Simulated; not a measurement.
# Al2H2SeO: results and run times by method

Al2H2SeO (SMILES [AlH2][O][Al+][Se-]) has 6 atoms, and is taken here as neutral and with spin multiplicity 1. A run at the r²SCAN-D4/def2-SVP level (92 basis functions) finished in 1.4 s, on 2 threads of an Arm Neoverse V2.

Neighbour distances: Al–Se 2.18 Å, Al–O 1.68 to 1.70 Å, Al–H 1.53 Å. Single points, computed with an electronic-structure code. Each one ran with 2 threads of an Arm Neoverse V2.

| Method | Basis | Energy (hartree) | Wall time | Notes |
| --- | --- | --- | --- | --- |
| r²SCAN-D4 | def2-SVP (92 functions) | −2962.36783 | 1.4 s | no search from other starts |
| HF | STO-3G (43 functions) | −2926.67811 | 0.16 s |  |

No ratio is drawn from the two times, since the runs differ in settings.

The r²SCAN-D4/def2-SVP run was launched with `dft run input.yaml --threads 2 --pin off --max-ram 4350MiB --events-out events.jsonl --progress --plain --runs-dir runs`.

Times are wall-clock times, each measured once on a host shared with other jobs, which makes it rough. The times of the program are those of a development build of December 2026. Unless noted, its times include a search for a lower state from other starts. Results belong to these settings; their convergence is not shown here.
